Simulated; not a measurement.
# Timings for C6H15AlO: PBE, PBE-QIDH and more

C6H15AlO has 23 atoms, and is taken here with a charge of +1 and with spin multiplicity 2. A run at the PBE-QIDH/def2-TZVP level (344 basis functions) needed 34 s, on 4 threads of an Intel Xeon Platinum 8488C (Sapphire Rapids), building on an earlier run.

Neighbour distances include: Al–O 1.69 Å, Al–C 1.95 Å, C–O 1.40 Å, C–C 1.53 Å. Single points, computed with an electronic-structure code. Settings: def2-TZVP (344 functions); unrestricted; no search from other starts. Each one ran with 4 threads of an Intel Xeon Platinum 8488C (Sapphire Rapids).

| Method | Energy (hartree) | Wall time | Notes |
| --- | --- | --- | --- |
| PBE-D4 | −554.66632 | 8.0 s | started from an earlier run |
| PBE0-D4 | −554.71872 | 29 s |  |
| PBE-QIDH | −554.54091 | 34 s | 12 frozen orbitals; started from an earlier run |

No ratio to PBE-D4 is drawn for PBE0-D4 or PBE-QIDH, because of different settings or a start from an earlier run.

The PBE-QIDH run was launched with `dft run in.yaml --threads 4 --pin off --events-out ev --progress --plain --max-ram 4787MiB`.

Times are wall-clock times, each measured once on a shared host, where other jobs can slow it. The times of the program are those of a development build of December 2026. The results hold for the settings shown, and need not be converged.
